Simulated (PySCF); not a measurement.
# How long does CAM-B3LYP take for DyH4O4?

DyH4O4 has 9 atoms, and is taken here as neutral and with spin multiplicity 1. A run at the CAM-B3LYP level (106 basis functions) finished in 9.1 s in PySCF, on 2 threads of an Intel Xeon Platinum 8375C (Ice Lake), building on an earlier run.

Neighbour distances: Dy–O 1.98 Å, O–H 0.96 Å. Single points with forces, run with PySCF 2.14.0. Settings: Dy lcecp-2-SVP with ECP54, O def2-SVP, H def2-SVP (106 functions); density fitting; 8 f electrons in the core, outside the multiplicity; started from an earlier run. Hardware for each run: 2 threads of an Intel Xeon Platinum 8375C (Ice Lake).

| Method | Energy (hartree) | HOMO–LUMO gap (eV) | Wall time |
| --- | --- | --- | --- |
| CAM-B3LYP | −347.21872 | 10.49 | 9.1 s |
| ωB97X | −347.26795 | 12.68 | 9.3 s |

No cost ratio is given, because of a start from an earlier run.

The CAM-B3LYP run was launched with `OMP_NUM_THREADS=2 python run.py`.

Each time is the wall time of a single run on a host shared with other jobs, which makes it rough. Results belong to these settings; their convergence is not shown here.
